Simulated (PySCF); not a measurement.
How long does B3LYP take for C2H5BrS2Si?

C2H5BrS2Si (SMILES Br[SiH]1SCCS1) has 11 atoms, and is taken here as neutral and with spin multiplicity 1. An NMR calculation at the B3LYP/pcSseg-1 level (172 basis functions) finished in 18 s in PySCF, on 1 thread of an Arm Neoverse V2. Every run below took under a minute.

Neighbour distances include: Si–Br 2.23 Å, Si–S 2.13 to 2.14 Å, C–S 1.83 Å, C–C 1.51 Å. NMR calculations, computed with PySCF 2.14.0 (with in-house routines). Settings: pcSseg-1 (172 functions); density fitting. Hardware for each run: 1 thread of an Arm Neoverse V2.

Method     Mean C shielding (ppm)  Mean H shielding (ppm)  HOMO–LUMO gap (eV)  Wall time
KT2        138.9                   27.41                   4.67                21 s
PBE        135.4                   27.45                   4.69                22 s
B3LYP      136.1                   27.81                   6.40                18 s
CAM-B3LYP  142.3                   27.89                   9.26                29 s
PBE0       142.8                   27.68                   6.82                20 s

At the same numerical settings on the same kind of machine, B3LYP took about 0.81 times as long as PBE. A ratio under one can come from fewer iterations or a quieter host. No ratio to PBE is drawn for CAM-B3LYP or PBE0, because of possibly different loads on the hosts.

Times are wall-clock times, each measured once on a shared host, where other jobs can slow it. The results hold for the settings shown, and need not be converged.
